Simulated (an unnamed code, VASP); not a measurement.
# What r²SCAN cost for BiOBr

The system is a crystal of composition BiOBr. A relaxation of cell and atoms at the r²SCAN+rVV10 level (6 atoms, 6×6×4 k mesh) finished in 2.5 min in the unnamed code, on 2 threads of an Arm Neoverse V2.

Starting cell: 6 atoms, space group Pmmn, edges of 3.953, 4.262 and 9.321 Å, angles of 90°, 26.17 Å³ per atom. Relaxation of cell and atoms, computed with the unnamed code. Further output: fields on a grid. Settings: plane waves to 500 eV with PAW; a 6×6×4 k mesh; no spin polarisation. r²SCAN+rVV10 took 2.5 min on 2 threads of an Arm Neoverse V2. Result: relaxed volume 25.58 Å³/atom, gap 2.53 eV.

The cell is the same as at the start above. Single point with forces and stress, computed with VASP 6.6.1. Settings: plane waves to 600 eV with PAW (Bi_d, Br, O); a 6×6×2 k mesh; no spin polarisation; PBEsol. Result: gap 2.21 eV, pressure 0.0 GPa, largest force 0.025 eV/Å.

The r²SCAN+rVV10 run was launched with `dft run input.yaml --threads 2 --pin off --max-ram 2211MiB --backend cpu --events-out ev --progress --plain --runs-dir out`.

Each time is the wall time of a single run on a shared host, where other jobs can slow it. The unnamed code was a development build of December 2026, and later builds may differ in speed. Gaps are read on the k mesh, which can miss the band edges. The results hold for the settings shown, and need not be converged.
